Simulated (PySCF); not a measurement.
# The cost of calculations on As5H5

As5H5 has 10 atoms, and is taken here as neutral and with spin multiplicity 1. An NMR calculation at the B3LYP/pcSseg-1 level (230 basis functions) needed 63 s in PySCF, on 1 thread of an Arm Neoverse V1. Every run below took under five minutes.

Neighbour distances: As–As 2.43 to 2.45 Å, As–H 1.53 Å. NMR calculations, run with PySCF 2.14.0 (with in-house routines). Settings: pcSseg-1 (230 functions); density fitting. Hardware for each run: 1 thread of an Arm Neoverse V1.
- B3LYP: 63 s; mean H shielding 27.66 ppm, HOMO–LUMO gap 4.94 eV
- PBE0 (also field gradients and fields on a grid): 77 s; mean H shielding 27.43 ppm, HOMO–LUMO gap 5.30 eV

No ratio is drawn from the two times, since the runs differ in settings.

Times are wall-clock times, each measured once on a host shared with other jobs, which makes it rough. Results belong to these settings; their convergence is not shown here.
